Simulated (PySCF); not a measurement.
# C2H4O: results and run times by method

C2H4O has 7 atoms, and is taken here with a charge of −1 and with spin multiplicity 4, which need not be its ground state. A run at the B3LYP-D3(BJ)/ma-def2-TZVP level (129 basis functions) took 6.5 s in PySCF, on 1 thread of an Intel Xeon at 2.7 GHz.

Neighbour distances: C–O 1.31 to 1.43 Å, C–H 1.10 Å. Single points, run with PySCF 2.14.0 (with in-house routines). Settings: unrestricted; density fitting. Each one ran with 1 thread of an Intel Xeon at 2.7 GHz.
- B3LYP-D3(BJ) (ma-def2-TZVP, 129 functions): 6.5 s; energy −153.72381 hartree
- HSE06 (cc-pVDZ, 62 functions): 10 s; energy −153.38579 hartree

No cost ratio is given, since the runs differ in settings. The highest filled level lies above zero in at least one run, where the extra charge is then held only by the finite basis.

Times are wall-clock times, each measured once on a host shared with other jobs, which makes it rough. The results hold for the settings shown, and need not be converged.
